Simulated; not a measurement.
# C2H4AlP: results and run times by method

C2H4AlP has 8 atoms, and is taken here as neutral and with spin multiplicity 1. A run at the r²SCAN-D4/def2-SVP level (84 basis functions) needed 2.4 s, on 2 threads of an Intel Xeon at 2.5 GHz (Skylake/Cascade Lake). Every run below took under ten seconds.

Neighbour distances include: Al–P 2.33 Å, C–P 1.86 Å, Al–C 1.98 to 2.42 Å, C–C 1.35 Å. Single points, computed with an electronic-structure code. Each run used 2 threads of an Intel Xeon at 2.5 GHz (Skylake/Cascade Lake).

| Method | Basis | Energy (hartree) | HOMO–LUMO gap (eV) | Wall time | Notes |
| --- | --- | --- | --- | --- | --- |
| r²SCAN-D4 | def2-SVP (84 functions) | −662.00964 | 3.62 | 2.4 s | no search from other starts |
| HF | STO-3G (32 functions) | −653.00028 | – | 0.35 s |  |

No ratio is drawn from the two times, since the runs differ in settings.

The r²SCAN-D4/def2-SVP run was launched with `dft run input.yaml --threads 2 --pin off --max-ram 4350MiB --events-out events.jsonl --progress --plain --runs-dir runs`.

Times are wall-clock times, each measured once on a host shared with other jobs, which makes it rough. The program was a development build of December 2026, and later builds may differ in speed. Unless noted, its times include a search for a lower state from other starts. Results belong to these settings; their convergence is not shown here.
